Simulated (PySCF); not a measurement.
# What TPSSh and ωB97X cost for C4H8BNS2

C4H8BNS2 (SMILES CC#[N+][BH-]1SCCS1) has 16 atoms, and is taken here as neutral and with spin multiplicity 1. A run at the ωB97X-D3(BJ)/ma-def2-SVP level (192 basis functions) needed 13 s in PySCF, on 1 thread of an Arm Neoverse V2. Every run below took under a minute.

Neighbour distances include: C–S 1.82 to 1.83 Å, B–S 1.89 to 1.91 Å, C–N 1.15 Å, B–N 1.57 Å. Single points, run with PySCF 2.14.0 (with in-house routines). Settings: density fitting. Each run used 1 thread of an Arm Neoverse V2.

| Method | Basis | Energy (hartree) | HOMO–LUMO gap (eV) | Dipole (D) | Wall time |
| --- | --- | --- | --- | --- | --- |
| TPSSh-D3(BJ) | pcseg-1 (160 functions) | −1033.25731 | 3.77 | 7.98 | 16 s |
| ωB97X-D3(BJ) | ma-def2-SVP (192 functions) | −1033.00395 | 8.66 | 8.36 | 13 s |

No ratio is drawn from the two times, since the runs differ in settings.

Times are wall-clock times, each measured once on a host shared with other jobs, which makes it rough. Results belong to these settings; their convergence is not shown here.
